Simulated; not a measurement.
AlB2H4Cl: results and run times by method

AlB2H4Cl has 8 atoms, and is taken here as neutral and with spin multiplicity 1. A geometry optimisation at the PBE0-D4/def2-SVPD level (123 basis functions) finished in 37 s, on 1 thread of an Arm Neoverse V1. Every run below took under five minutes.

Neighbour distances at the start include: Al–Cl 2.32 Å, B–Cl 2.02 Å, Al–B 2.06 to 2.26 Å, B–B 1.61 Å. Geometry optimisations, computed with an electronic-structure code. Settings: def2-SVPD (123 functions). Hardware for each run: 1 thread of an Arm Neoverse V1.

Method   Energy (hartree)  Dipole (D)  Wall time
HF       −752.87626        2.03        1.7 min
PBE0-D4  −754.15072        2.13        37 s

No ratio is drawn from the two times, because of possibly different numbers of steps.

The PBE0-D4 run was launched with:
    dft run input.yaml --threads 1 --pin off --max-ram 2560MiB --backend cpu --events-out ev --progress --plain --runs-dir out

Each time is the wall time of a single run on a host shared with other jobs, which makes it rough. The times of the program are those of a development build of December 2026. Unless noted, its times include a search for a lower state from other starts. Results belong to these settings; their convergence is not shown here.
